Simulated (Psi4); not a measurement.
C2H3N: results and run times by method

C2H3N (SMILES C=C[N]) has 6 atoms, and is taken here as neutral and with spin multiplicity 3, which need not be its ground state. A run at the CCSD/def2-SVPD level (84 basis functions) finished in 71 s in Psi4, on 1 thread of an AMD EPYC 7R43 (Zen 3). Every run below took under five minutes.

Neighbour distances: C–N 1.26 Å, C–C 1.39 Å, C–H 1.07 to 1.10 Å. Single points, run with Psi4 1.11. Settings: def2-SVPD (84 functions); unrestricted.

Method  Energy (hartree)  Correlation energy (hartree)  Dipole (D)  Wall time  Hardware                                               Notes
PBE     −132.38647        –                             2.64        35 s       1 thread, AMD EPYC 7R43 (Zen 3)                        also forces
M06-L   −132.53631        –                             2.63        47 s       1 thread, Intel Xeon Platinum 8488C (Sapphire Rapids)  also forces
HF      −131.77186        –                             2.50        6.0 s      1 thread, AMD EPYC 7R43 (Zen 3)                        also forces
B3LYP   −132.56078        –                             2.67        26 s       1 thread, Intel Xeon Platinum 8488C (Sapphire Rapids)  also forces
PBE0    −132.39842        –                             2.65        26 s       1 thread, Intel Xeon Platinum 8488C (Sapphire Rapids)  also forces
MP2     −132.13430        −0.36245                      –           6.9 s      1 thread, AMD EPYC 7R43 (Zen 3)                        3 frozen orbitals
CCSD    −132.18276        −0.41090                      –           71 s       1 thread, AMD EPYC 7R43 (Zen 3)                        3 frozen orbitals

With matching settings and hardware, B3LYP took about 0.55 times as long as M06-L. A ratio under one can come from fewer iterations or a quieter host. No ratio to M06-L is drawn for PBE0, MP2 or CCSD, since the runs differ in hardware or settings. ⟨S²⟩ of the unrestricted determinant reaches 2.23, against 2.00 for a pure spin state. MP2 gives 88 % of the correlation energy of CCSD.

The CCSD run was launched with:
    psi4 -n 1 job.in job.out

Each time is the wall time of a single run on a host shared with other jobs, which makes it rough. The results hold for the settings shown, and need not be converged.
